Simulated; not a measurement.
# C2HNNa at 2 levels of theory: results, times and hardware

C2HNNa (SMILES [CH-]=[N+]=[C][Na]) has 5 atoms, and is taken here as neutral and with spin multiplicity 2. A run at the r²SCAN-D4/def2-SVP level (62 basis functions) took 2.2 s, on 1 thread of an Intel Xeon Platinum 8488C (Sapphire Rapids). Every run below took under ten seconds.

Neighbour distances: Na–C 2.24 Å, C–N 1.20 to 1.27 Å, C–H 1.09 Å. Single points, run with an electronic-structure code. Settings: unrestricted. Each one ran with 1 thread of an Intel Xeon Platinum 8488C (Sapphire Rapids).
- r²SCAN-D4 (def2-SVP, 62 functions; no search from other starts): 2.2 s; energy −293.45659 hartree
- HF (STO-3G, 25 functions): 0.20 s; energy −288.79797 hartree

No cost ratio is given, since the runs differ in settings. ⟨S²⟩ of the unrestricted determinant reaches 1.07, against 0.75 for a pure spin state.

The r²SCAN-D4/def2-SVP run was launched with `dft run input.yaml --threads 1 --pin off --max-ram 2610MiB --events-out events.jsonl --progress --plain --runs-dir runs`.

Each time is the wall time of a single run on a shared host, where other jobs can slow it. The program was a development build of December 2026, and later builds may differ in speed. Unless noted, its times include a search for a lower state from other starts. The results hold for the settings shown, and need not be converged.
